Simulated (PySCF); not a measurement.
# What KT3 and PBE0 cost for C8H7F3OS4

C8H7F3OS4 (SMILES C1=CSC(=C2SC=CS2)S1.OCC(F)(F)F) has 23 atoms, and is taken here as neutral and with spin multiplicity 1. An NMR calculation at the PBE0/pcSseg-1 level (335 basis functions) needed 3.7 min in PySCF, on 1 thread of an Arm Neoverse V1. Every run below took under five minutes.

Neighbour distances include: C–S 1.74 to 1.77 Å, C–F 1.33 to 1.35 Å, C–O 1.39 Å, C–C 1.33 to 1.53 Å. No bond of normal length joins C6H4S4 and C2H3F3O, which come within 2.76 Å. NMR calculations, run with PySCF 2.14.0 (with in-house routines). Settings: density fitting. Each one ran with 1 thread of an Arm Neoverse V1.

| Method | Basis | Mean C shielding (ppm) | Mean H shielding (ppm) | HOMO–LUMO gap (eV) | Wall time | Notes |
| --- | --- | --- | --- | --- | --- | --- |
| KT3 | STO-3G (103 functions) | 140.2 | 29.44 | 3.58 | 36 s | continuum solvent, acetonitrile |
| PBE0 | pcSseg-1 (335 functions) | 69.0 | 26.85 | 3.94 | 3.7 min | also field gradients |

No cost ratio is given, since the runs differ in settings.

Each time is the wall time of a single run on a shared host, where other jobs can slow it. Results belong to these settings; their convergence is not shown here.
